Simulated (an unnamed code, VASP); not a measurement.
# How long does r²SCAN take for Cu2GeCl4?

The system is a crystal of composition Cu2GeCl4. A relaxation of cell and atoms at the r²SCAN+rVV10 level (7 atoms, 4×6×4 k mesh) took 3.0 min in the unnamed code, on 4 threads of an Arm Neoverse V1.

Starting cell: 7 atoms, space group Pm, edges of 6.516, 3.722 and 6.178 Å, angles of 90°, 85.1° and 90°, 21.33 Å³ per atom. Relaxation of cell and atoms, run with the unnamed code. Settings: plane waves to 500 eV with PAW; a 4×6×4 k mesh; no spin polarisation. r²SCAN+rVV10 took 3.0 min on 4 threads of an Arm Neoverse V1. Result: relaxed volume 21.43 Å³/atom, gap 0.61 eV.

The cell is the same as at the start above. Single point with forces and stress, computed with VASP 6.6.1. Settings: plane waves to 600 eV with PAW (Cl, Cu, Ge_d); a 4×6×4 k mesh; no spin polarisation; PBEsol, with 1 MPI rank on an Intel Xeon. Result: gap 0.71 eV, pressure 0.1 GPa, largest force 0.027 eV/Å.

The r²SCAN+rVV10 run was launched with `dft run input.yaml --threads 4 --pin off --max-ram 4608MiB --backend cpu --events-out ev --progress --plain --runs-dir out`.

Each time is the wall time of a single run on a host shared with other jobs, which makes it rough. The unnamed code was a development build of December 2026, and later builds may differ in speed. Gaps are read on the k mesh, which can miss the band edges. The results hold for the settings shown, and need not be converged.
